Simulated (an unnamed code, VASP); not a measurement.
# YbRh2In2: results and run times by method

The system is a crystal of composition YbRh2In2. A run at the r²SCAN level (5 atoms, 6×6×6 k mesh) took 9.2 min in VASP, with 4 MPI ranks on an Intel Xeon Platinum 8375C (Ice Lake).

Cell: 5 atoms, space group I4/mmm, edges of 4.315, 4.315 and 6.155 Å, angles of 69.5°, 69.5° and 90°, 19.91 Å³ per atom. Single point with forces and stress, run with VASP 6.6.1. Settings: plane waves to 800 eV with PAW (In_d, Rh_pv, Yb); a 6×6×6 k mesh; no spin polarisation. r²SCAN took 9.2 min with 4 MPI ranks on an Intel Xeon Platinum 8375C (Ice Lake). Result: no gap, pressure 8.8 GPa, largest force 0.319 eV/Å.

The time of r²SCAN includes a first step with PBE, which took 2.8 min.

Another cell: 5 atoms, space group I4/mmm, edges of 4.405, 4.405 and 5.927 Å, angles of 68.2°, 68.2° and 90°, 19.57 Å³ per atom. Single point with forces, stress and fields on a grid, run with the unnamed code. Settings: plane waves to 420 eV with PAW; a 5×5×5 k mesh; no spin polarisation; PBE. Result: no gap, pressure 13.9 GPa, largest force 0.683 eV/Å.

The forces show that the atoms are well away from equilibrium.

Each step of the r²SCAN run was launched with `mpirun -np 4 vasp_std > vasp.out`.

Each time is the wall time of a single run on a shared host, where other jobs can slow it. The results hold for the settings shown, and need not be converged.
